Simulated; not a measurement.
# What MP2 and CCSD(T) cost for CHAlCaFO

CHAlCaFO has 6 atoms, and is taken here with a charge of −1 and with spin multiplicity 1. A run at the CCSD(T)/def2-SVPD level (125 basis functions) took 25 s, on 2 threads of an Arm Neoverse V1. Every run below took under a minute.

Neighbour distances include: Ca–Al 2.95 Å, Ca–F 2.04 Å, Ca–C 2.83 Å, Al–C 1.99 Å. Single points, computed with an electronic-structure code. Each one ran with 2 threads of an Arm Neoverse V1.
- MP2 (def2-TZVPPD, 218 functions; 13 frozen orbitals): 8.7 s; energy −1132.54031 hartree, correlation energy −0.96314 hartree
- CCSD(T) (def2-SVPD, 125 functions; 13 frozen orbitals): 25 s; energy −1131.97797 hartree, correlation energy −0.81425 hartree

No cost ratio is given, since the runs differ in settings.

The CCSD(T)/def2-SVPD run was launched with `dft run input.yaml --threads 2 --pin off --max-ram 4350MiB --events-out events.jsonl --progress --plain --runs-dir runs`.

Times are wall-clock times, each measured once on a host shared with other jobs, which makes it rough. The program was a development build of December 2026, and later builds may differ in speed. Unless noted, its times include a search for a lower state from other starts. The results hold for the settings shown, and need not be converged.
